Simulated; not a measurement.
# Timings for GaAlH3O: HF and r²SCAN

GaAlH3O (SMILES [O-][AlH][GaH2]) has 6 atoms, and is taken here with a charge of −1 and with spin multiplicity 1. A run at the r²SCAN-D4/def2-SVPD level (109 basis functions) took 1.9 s, on 2 threads of an Arm Neoverse V2.

Neighbour distances: Ga–Al 2.50 Å, Al–O 1.59 Å, Ga–H 1.76 Å, Al–H 1.59 Å. Single points, run with an electronic-structure code. Hardware for each run: 2 threads of an Arm Neoverse V2.
- r²SCAN-D4 (def2-SVPD, 109 functions; no search from other starts): 1.9 s; energy −2243.89164 hartree, HOMO–LUMO gap 2.50 eV
- HF (STO-3G, 35 functions): 0.82 s; energy −2215.21222 hartree

No cost ratio is given, since the runs differ in settings.

The r²SCAN-D4/def2-SVPD run was launched with `dft run input.yaml --threads 2 --pin off --max-ram 4350MiB --events-out events.jsonl --progress --plain --runs-dir runs`.

Times are wall-clock times, each measured once on a shared host, where other jobs can slow it. The times of the program are those of a development build of December 2026. Unless noted, its times include a search for a lower state from other starts. The results hold for the settings shown, and need not be converged.
